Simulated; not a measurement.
# MgLa2Se4 at 2 levels of theory: results, times and hardware

The system is a crystal of composition MgLa2Se4. A run at the r²SCAN level (14 atoms, 4×4×4 k mesh) needed 98 s, on 1 thread of an Arm Neoverse V1. Every run below took under five minutes.

Cell: 14 atoms, space group Fd-3m, edges of 8.593 Å, angles of 60°, 32.05 Å³ per atom. Single points with forces, stress, populations and field gradients, run with an electronic-structure code. Settings: a 4×4×4 k mesh; no spin polarisation. Each one ran with 1 thread of an Arm Neoverse V1.
- PBE (plane waves to 420 eV with PAW; also fields on a grid): 46 s; gap 1.33 eV, pressure 0.1 GPa, largest force 0.000 eV/Å
- r²SCAN (plane waves to 500 eV with PAW): 98 s; gap 1.77 eV, pressure −0.4 GPa, largest force 0.054 eV/Å

No cost ratio is given, since the runs differ in settings.

The r²SCAN run was launched with `dft run input.yaml --threads 1 --pin off --max-ram 2560MiB --backend cpu --events-out ev --progress --plain --runs-dir out`.

Each time is the wall time of a single run on a host shared with other jobs, which makes it rough. The program was a development build of December 2026, and later builds may differ in speed. Gaps are read on the k mesh, which can miss the band edges. Results belong to these settings; their convergence is not shown here.
